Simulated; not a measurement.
# What r²SCAN and CCSD(T) cost for C3H7BGeN2

C3H7BGeN2 (SMILES Bn1cc[c]([GeH3])n1) has 14 atoms, and is taken here as neutral and with spin multiplicity 1. A run at the CCSD(T)/def2-SVP level (151 basis functions) needed 74 s, on 2 threads of an Arm Neoverse V1. Every run below took under five minutes.

Neighbour distances include: Ge–C 1.94 Å, N–N 1.36 Å, C–N 1.31 to 1.38 Å, C–C 1.36 to 1.44 Å. Single points, computed with an electronic-structure code. Hardware for each run: 2 threads of an Arm Neoverse V1.

| Method | Basis | Energy (hartree) | Correlation energy (hartree) | Wall time | Notes |
| --- | --- | --- | --- | --- | --- |
| MP2 | def2-TZVPP (332 functions) | −2327.93771 | −1.23572 | 21 s | 15 frozen orbitals |
| CCSD(T) | def2-SVP (151 functions) | −2327.27403 | −1.11622 | 74 s | 15 frozen orbitals |

No cost ratio is given, since the runs differ in settings.

Another geometry was used too. Neighbour distances include: Ge–C 1.93 Å, N–N 1.36 Å, C–N 1.31 to 1.38 Å, C–C 1.36 to 1.42 Å. Single point, run with an electronic-structure code. Settings: def2-SVP (151 functions); no search from other starts. r²SCAN-D4 took 4.2 s on 2 threads of an Arm Neoverse V1. Result: energy −2329.26570 hartree, HOMO–LUMO gap 4.44 eV.

The CCSD(T)/def2-SVP run was launched with `dft run input.yaml --threads 2 --pin off --max-ram 5220MiB --events-out events.jsonl --progress --plain --runs-dir runs`.

Each time is the wall time of a single run on a shared host, where other jobs can slow it. The times of the program are those of a development build of December 2026. Unless noted, its times include a search for a lower state from other starts. Results belong to these settings; their convergence is not shown here.
